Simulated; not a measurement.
How long does CCSD(T) take for C2H6GaNO3?

C2H6GaNO3 (SMILES CC#[N+][Ga-]([OH])([OH])[OH]) has 13 atoms, and is taken here as neutral and with spin multiplicity 1. A run at the CCSD(T)/def2-SVP level (146 basis functions) finished in 52 s, on 4 threads of an Arm Neoverse V1.

Neighbour distances include: Ga–O 1.80 Å, Ga–N 2.13 Å, C–N 1.14 Å, C–C 1.44 Å. Single points, computed with an electronic-structure code. Each one ran with 4 threads of an Arm Neoverse V1.

Method        Basis                       Energy (hartree)  Correlation energy (hartree)  HOMO–LUMO gap (eV)  Dipole (D)  Wall time  Notes
BLYP-D4       def2-TZVPP (318 functions)  −2285.36687       –                             4.37                –           4.0 s
revPBE-D4     def2-TZVPP (318 functions)  −2285.12569       –                             4.35                –           4.0 s
B97M-V        def2-TZVPP (318 functions)  −2284.90763       –                             5.14                –           21 s
r²SCAN-D4     def2-TZVPP (318 functions)  −2285.16435       –                             4.96                7.13        9.0 s      also forces
CAM-B3LYP-D4  def2-TZVPP (318 functions)  −2285.35155       –                             9.85                –           8.5 s
HSE06-D4      def2-TZVPP (318 functions)  −2284.69068       –                             6.35                –           8.0 s
PBE0-D4       def2-TZVPP (318 functions)  −2284.70883       –                             7.15                –           8.5 s
PBE-QIDH      def2-TZVPP (318 functions)  −2284.32434       –                             –                   –           14 s       15 frozen orbitals
MP2           def2-TZVPP (318 functions)  −2283.25893       −1.47196                      –                   –           10 s       15 frozen orbitals
RPA@PBE       def2-TZVPP (318 functions)  −2283.93835       −2.24998                      –                   –           16 s       15 frozen orbitals
CCSD(T)       def2-SVP (146 functions)    −2282.35136       −1.26040                      –                   –           52 s       15 frozen orbitals

At the same numerical settings on the same kind of machine, PBE-QIDH/def2-TZVPP took about 3.5 times as long as BLYP-D4/def2-TZVPP, MP2/def2-TZVPP about 2.5 times and RPA@PBE/def2-TZVPP about 3.9 times. No ratio to BLYP-D4/def2-TZVPP is drawn for r²SCAN-D4/def2-TZVPP or CCSD(T)/def2-SVP, since the runs differ in settings.

The CCSD(T)/def2-SVP run was launched with:
    dft run in.yaml --threads 4 --pin off --events-out ev --progress --plain --max-ram 11315MiB

Each time is the wall time of a single run on a host shared with other jobs, which makes it rough. The program was a development build of December 2026, and later builds may differ in speed. Unless noted, its times include a search for a lower state from other starts. The results hold for the settings shown, and need not be converged.
